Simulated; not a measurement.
# Timings for CH7GaSi: PBE, PBE0 and more

CH7GaSi has 10 atoms, and is taken here as neutral and with spin multiplicity 3, which need not be its ground state. A run at the PBE0-D4/def2-TZVP level (158 basis functions) took 8.5 s, on 4 threads of an Arm Neoverse V2.

Neighbour distances include: Ga–C 1.97 Å, Si–C 1.88 Å, Ga–H 1.57 Å, Si–H 1.50 Å. Single points, run with an electronic-structure code. Settings: def2-TZVP (158 functions); unrestricted; no search from other starts. Hardware for each run: 4 threads of an Arm Neoverse V2.
- PBE-D4 (started from an earlier run): 2.5 s; energy −2255.99420 hartree
- r²SCAN-D4 (started from an earlier run): 6.0 s; energy −2256.43664 hartree
- PBE0-D4: 8.5 s; energy −2256.06721 hartree

No ratio to PBE-D4 is drawn for r²SCAN-D4 or PBE0-D4, because of different settings or a start from an earlier run.

The PBE0-D4 run was launched with `dft run in.yaml --threads 4 --pin off --events-out ev --progress --plain --max-ram 3916MiB`.

Each time is the wall time of a single run on a host shared with other jobs, which makes it rough. The program was a development build of December 2026, and later builds may differ in speed. The results hold for the settings shown, and need not be converged.
